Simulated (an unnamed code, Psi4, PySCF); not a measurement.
# How long does CCSD(T) take for HfNH2F3?

HfNH2F3 (SMILES [NH2][Hf]([F])([F])[F]) has 7 atoms, and is taken here as neutral and with spin multiplicity 1. A run at the CCSD(T)/def2-TZVPP level (208 basis functions) needed 2.3 min in the unnamed code, on 4 threads of an Arm Neoverse V1.

Neighbour distances: Hf–F 1.91 Å, Hf–N 2.02 Å, N–H 1.01 Å. Single points, computed with the unnamed code. Settings: core potential. Hardware for each run: 4 threads of an Arm Neoverse V1.

| Method | Basis | Energy (hartree) | Correlation energy (hartree) | HOMO–LUMO gap (eV) | Dipole (D) | Wall time | Notes |
| --- | --- | --- | --- | --- | --- | --- | --- |
| LDA | def2-TZVPP (208 functions) | −401.51450 | – | 5.19 | – | 0.95 s |  |
| revPBE-D4 | def2-TZVPP (208 functions) | −403.92038 | – | 5.30 | – | 1.6 s |  |
| B97M-V | def2-TZVPP (208 functions) | −403.87027 | – | 5.80 | – | 7.5 s |  |
| r²SCAN-D4 | def2-TZVPP (208 functions) | −403.85723 | – | 5.87 | 2.39 | 4.1 s | also forces |
| HSE06-D4 | def2-TZVPP (208 functions) | −403.60319 | – | 6.79 | – | 2.4 s |  |
| LC-ωPBE | def2-TZVPP (208 functions) | −403.81017 | – | 12.29 | – | 2.0 s |  |
| PBE0-D4 | def2-TZVPP (208 functions) | −403.61945 | – | 7.55 | – | 2.0 s |  |
| PBE-QIDH | def2-TZVPP (208 functions) | −403.49572 | – | – | – | 4.0 s | 4 frozen orbitals |
| MP2 | def2-QZVPP (369 functions) | −403.33146 | −1.42627 | – | – | 9.5 s | 4 frozen orbitals |
| RPA@PBE | def2-TZVPP (208 functions) | −403.72143 | −1.91780 | – | – | 4.7 s | 4 frozen orbitals |
| CCSD(T) | def2-TZVPP (208 functions) | −403.21718 | −1.32959 | – | – | 2.3 min | 4 frozen orbitals |

With matching settings and hardware, PBE-QIDH/def2-TZVPP took about 2.4 times as long as revPBE-D4/def2-TZVPP, RPA@PBE/def2-TZVPP about 2.8 times and CCSD(T)/def2-TZVPP about 82 times. No ratio to revPBE-D4/def2-TZVPP is drawn for r²SCAN-D4/def2-TZVPP or MP2/def2-QZVPP, since the runs differ in settings.

Neighbour distances: Hf–F 1.91 Å, Hf–N 2.02 Å, N–H 1.01 Å. Single points, run with PySCF 2.14.0. Settings: def2-TZVPP (208 functions); density fitting; core potential. Each run used 2 threads of an AMD EPYC 9B45 (Zen 5).

| Method | Energy (hartree) | Correlation energy (hartree) | HOMO–LUMO gap (eV) | Dipole (D) | Notes |
| --- | --- | --- | --- | --- | --- |
| PBE-D4 | −403.65946 | – | 5.31 | 2.37 |  |
| r²SCAN-D4 | −403.85732 | – | 5.89 | 2.39 |  |
| ωB97M-V | −403.81203 | – | 11.12 | 2.35 |  |
| B2PLYP | −403.68486 | – | – | – | 4 frozen orbitals |
| MP2 | −403.17549 | −1.28795 | – | – | 4 frozen orbitals |
| CCSD(T) | −403.21738 | −1.32985 | – | – | 4 frozen orbitals |

MP2 gives 97 % of the correlation energy of CCSD(T).

Neighbour distances: Hf–F 1.91 Å, Hf–N 2.02 Å, N–H 1.01 Å. Single points, computed with Psi4 1.11. Settings: density fitting; core potential. Hardware for each run: 2 threads of an Intel Xeon Platinum 8259CL (Cascade Lake).

| Method | Basis | Energy (hartree) | Correlation energy (hartree) | HOMO–LUMO gap (eV) | Dipole (D) | Notes |
| --- | --- | --- | --- | --- | --- | --- |
| PBE-D4 | def2-TZVPP (208 functions) | −403.65953 | – | 5.30 | 2.38 |  |
| r²SCAN-D4 | def2-TZVPP (208 functions) | −403.85747 | – | 5.89 | 2.40 |  |
| B3LYP-D4 | def2-TZVPP (208 functions) | −404.00927 | – | 6.99 | 2.44 |  |
| MP2 | def2-QZVPP (369 functions) | −403.33106 | −1.42587 | – | – | 4 frozen orbitals; density fitting for correlation |
| CCSD(T) | def2-TZVPP (208 functions) | −403.21790 | −1.33035 | – | – | 4 frozen orbitals; density fitting for correlation |

No ratio to PBE-D4/def2-TZVPP is drawn for the higher levels, since the runs differ in settings.

The CCSD(T)/def2-TZVPP (unnamed code) run was launched with `dft run in.yaml --threads 4 --pin off --events-out ev --progress --plain --max-ram 10444MiB`.

Each time is the wall time of a single run on a host shared with other jobs, which makes it rough. The unnamed code was a development build of December 2026, and later builds may differ in speed. Unless noted, its times include a search for a lower state from other starts. The results hold for the settings shown, and need not be converged.
